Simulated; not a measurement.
What PBE and CCSD(T) cost for CH3S2

CH3S2 has 6 atoms, and is taken here with a charge of −1 and with spin multiplicity 1. A run at the CCSD(T)/def2-TZVPPD level (190 basis functions) took 28 s, on 2 threads of an AMD EPYC 9B14.

Neighbour distances: S–S 2.04 Å, C–S 1.58 Å, S–H 1.35 to 1.43 Å, C–H 1.10 Å. Single points, run with an electronic-structure code. Settings: def2-TZVPPD (190 functions). Each one ran with 2 threads of an AMD EPYC 9B14.

Method     Energy (hartree)  Correlation energy (hartree)  HOMO–LUMO gap (eV)  Wall time  Notes
PBE-D4     −835.82829        –                             –                   1.4 s
r²SCAN-D4  −836.13366        –                             –                   3.0 s
B3LYP-D4   −836.25308        –                             –                   2.4 s
PBE0-D4    −835.88286        –                             3.93                2.1 s
ωB97M-V    −836.12806        –                             –                   6.5 s
CCSD(T)    −835.16591        −0.64041                      –                   28 s       11 frozen orbitals

With matching settings and hardware, r²SCAN-D4 took about 2.0 times as long as PBE-D4, ωB97M-V about 4.5 times and CCSD(T) about 19 times.

The CCSD(T) run was launched with:
    dft run in.yaml --threads 2 --pin off --events-out ev --progress --plain --max-ram 4352MiB

Each time is the wall time of a single run on a host shared with other jobs, which makes it rough. The program was a development build of December 2026, and later builds may differ in speed. Unless noted, its times include a search for a lower state from other starts. Results belong to these settings; their convergence is not shown here.
